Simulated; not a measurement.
# How long does PBE0 take for GeSiHSBr?

GeSiHSBr (SMILES Br[SiH]1[S+]=[Ge-]1) has 5 atoms, and is taken here as neutral and with spin multiplicity 3, which need not be its ground state. A run at the PBE0/def2-TZVPD level (209 basis functions) finished in 98 s, on 1 thread of an AMD EPYC (Zen 3). Every run below took under five minutes.

Neighbour distances include: Si–Br 2.25 Å, Ge–S 2.28 Å, Ge–Si 2.40 Å, Si–S 2.17 Å. Single point, run with an electronic-structure code. Settings: def2-TZVPD (209 functions); unrestricted. PBE0 took 98 s on 1 thread of an AMD EPYC (Zen 3). Result: energy −5338.67775 hartree.

Another geometry was used too. Neighbour distances include: Si–Br 2.25 Å, Ge–S 2.18 Å, Ge–Si 2.40 Å, Si–S 2.27 Å. Single point, computed with an electronic-structure code. Settings: def2-SVP (105 functions); unrestricted; no search from other starts. r²SCAN-D4 took 18 s on 1 thread of an AMD EPYC (Zen 3). Result: energy −5338.60036 hartree.

The PBE0/def2-TZVPD run was launched with `dft run input.yaml --threads 1 --pin off --max-ram 2610MiB --events-out events.jsonl --progress --plain --runs-dir runs`.

Times are wall-clock times, each measured once on a host shared with other jobs, which makes it rough. The program was a development build of December 2026, and later builds may differ in speed. Unless noted, its times include a search for a lower state from other starts. Results belong to these settings; their convergence is not shown here.
